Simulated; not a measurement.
# The cost of calculations on C5H5NS2

C5H5NS2 (SMILES CC(=S)c1cncs1) has 13 atoms, and is taken here as neutral and with spin multiplicity 1. A run at the CCSD(T)/def2-SVP level (145 basis functions) took 25 s, on 4 threads of an Arm Neoverse V2. Every run below took under a minute.

Neighbour distances: C–S 1.65 to 1.75 Å, C–N 1.31 to 1.36 Å, C–C 1.39 to 1.51 Å, C–H 1.09 to 1.10 Å. Single points, run with an electronic-structure code. Each run used 4 threads of an Arm Neoverse V2.

| Method | Basis | Energy (hartree) | Correlation energy (hartree) | HOMO–LUMO gap (eV) | Dipole (D) | Wall time | Notes |
| --- | --- | --- | --- | --- | --- | --- | --- |
| PBE0 | def2-SVPD (214 functions) | −1043.68320 | – | 3.66 | 1.58 | 5.4 s | also forces |
| MP2 | def2-TZVPP (340 functions) | −1043.18580 | −1.34465 | – | – | 11 s | 16 frozen orbitals |
| CCSD(T) | def2-SVP (145 functions) | −1042.47142 | −1.18489 | – | – | 25 s | 16 frozen orbitals |

No ratio to PBE0/def2-SVPD is drawn for MP2/def2-TZVPP or CCSD(T)/def2-SVP, since the runs differ in settings.

Another geometry was used too. Neighbour distances: C–S 1.64 to 1.74 Å, C–N 1.29 to 1.34 Å, C–C 1.38 to 1.49 Å, C–H 1.07 to 1.09 Å. Single point, run with an electronic-structure code. Settings: def2-SVP (145 functions); no search from other starts. r²SCAN-D4 took 1.9 s on 4 threads of an Arm Neoverse V2. Result: energy −1044.03677 hartree.

The CCSD(T)/def2-SVP run was launched with `dft run input.yaml --threads 4 --pin off --max-ram 7830MiB --events-out events.jsonl --progress --plain --runs-dir runs`.

Each time is the wall time of a single run on a shared host, where other jobs can slow it. The program was a development build of December 2026, and later builds may differ in speed. Unless noted, its times include a search for a lower state from other starts. The results hold for the settings shown, and need not be converged.
